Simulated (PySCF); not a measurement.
# Timings for PmH4: ωB97X and TPSSh

PmH4 has 5 atoms, and is taken here with a charge of −1 and with spin multiplicity 1. A run at the TPSSh level (53 basis functions) finished in 2.0 s in PySCF, on 2 threads of an Arm Neoverse V1, building on an earlier run. Every run below took under ten seconds.

Neighbour distances: Pm–H 2.15 Å. Single points with forces, run with PySCF 2.14.0. Settings: Pm lcecp-1-SVP with ECP50, H def2-SVP (53 functions); density fitting; 4 f electrons in the core, outside the multiplicity; started from an earlier run. Hardware for each run: 2 threads of an Arm Neoverse V1.

| Method | Energy (hartree) | HOMO–LUMO gap (eV) | Wall time |
| --- | --- | --- | --- |
| TPSSh | −36.47831 | 5.06 | 2.0 s |
| ωB97X | −36.47272 | 10.05 | 1.7 s |

No ratio is drawn from the two times, because of a start from an earlier run.

The TPSSh run was launched with `OMP_NUM_THREADS=2 python run.py`.

Each time is the wall time of a single run on a host shared with other jobs, which makes it rough. Results belong to these settings; their convergence is not shown here.
